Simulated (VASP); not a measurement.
# AcOs3: results and run times by method

The system is a crystal of composition AcOs3. A run at the HSE06 level (4 atoms, 6×6×6 k mesh) took 43 min in VASP, with 4 MPI ranks on an Intel Xeon 6975P-C (Granite Rapids).

Cell: 4 atoms, space group Pm-3m, edges of 4.295 Å, angles of 90°, 19.81 Å³ per atom. Single points, computed with VASP 6.6.1. Settings: no spin polarisation.

| Method | Basis | k mesh | Gap (eV) | Pressure (GPa) | Wall time | Hardware | Notes |
| --- | --- | --- | --- | --- | --- | --- | --- |
| PBE | PAW (Ac, Os), 600 eV | 8×8×8 | none | −7.7 | 80 s | 1 MPI rank, AMD EPYC (Zen 5) |  |
| r²SCAN | PAW (Ac, Os), 800 eV | 8×8×8 | none | −9.6 | 5.5 min | 1 MPI rank, AMD EPYC (Zen 5) |  |
| HSE06 | PAW (Ac, Os), 520 eV | 6×6×6 | none | −12.1 | 43 min | 4 MPI ranks, Intel Xeon 6975P-C (Granite Rapids) | also fields on a grid |

No ratio to PBE is drawn for r²SCAN or HSE06, since the runs differ in hardware or settings. The times of r²SCAN and HSE06 include a first step with PBE, which took 72 s and 13 s.

Each step of the HSE06 run was launched with `mpirun -np 4 vasp_std > vasp.out`.

Each time is the wall time of a single run on a host shared with other jobs, which makes it rough. Results belong to these settings; their convergence is not shown here.
